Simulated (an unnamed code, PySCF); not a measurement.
# What PBE0 cost for NH6O

NH6O (SMILES O.[NH4+]) has 8 atoms, and is taken here with a charge of +1 and with spin multiplicity 1. An NMR calculation at the PBE0/pcSseg-2 level (156 basis functions) finished in 17 s in PySCF, on 1 thread of an Arm Neoverse N1.

Neighbour distances: O–H 0.96 Å, N–H 1.02 to 1.07 Å. No bond of normal length joins NH4 and H2O, which come within 1.60 Å. NMR calculation with field gradients, run with PySCF 2.14.0 (with in-house routines). Settings: pcSseg-2 (156 functions); density fitting. PBE0 took 17 s on 1 thread of an Arm Neoverse N1. Result: mean H shielding 26.24 ppm, HOMO–LUMO gap 9.70 eV.

Neighbour distances at the start: O–H 0.96 Å, N–H 1.02 to 1.07 Å. No bond of normal length joins NH4 and H2O, which come within 1.56 Å. Geometry optimisation, computed with the unnamed code. Settings: cc-pVDZ (58 functions); no search from other starts. r²SCAN result: energy −133.28842 hartree.

The r²SCAN/cc-pVDZ run was launched with `dft run input.yaml --threads 1 --pin off --max-ram 2048MiB --backend cpu --events-out ev --progress --plain --runs-dir out`.

Each time is the wall time of a single run on a shared host, where other jobs can slow it. The unnamed code was a development build of December 2026. Results belong to these settings; their convergence is not shown here.
